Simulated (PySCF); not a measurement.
# The cost of calculations on C6H9BO2

C6H9BO2 (SMILES [BH2-]1OC=CC(C2CC2)=[O+]1) has 18 atoms, and is taken here as neutral and with spin multiplicity 1. An NMR calculation at the PBE0/pcSseg-1 level (198 basis functions) took 57 s in PySCF, on 1 thread of an Arm Neoverse N1. Every run below took under a minute.

Neighbour distances include: C–O 1.27 to 1.28 Å, B–O 1.53 Å, C–C 1.39 to 1.52 Å, C–H 1.09 to 1.10 Å. NMR calculations, run with PySCF 2.14.0 (with in-house routines). Settings: pcSseg-1 (198 functions); density fitting. Hardware for each run: 1 thread of an Arm Neoverse N1.
- PBE0 (continuum solvent, chloroform): 57 s; mean C shielding 93.2 ppm, mean H shielding 28.18 ppm, HOMO–LUMO gap 5.07 eV
- mPW1PW91: 53 s; mean C shielding 93.2 ppm, mean H shielding 28.35 ppm, HOMO–LUMO gap 4.90 eV

No ratio is drawn from the two times, since the runs differ in settings.

Each time is the wall time of a single run on a shared host, where other jobs can slow it. Results belong to these settings; their convergence is not shown here.
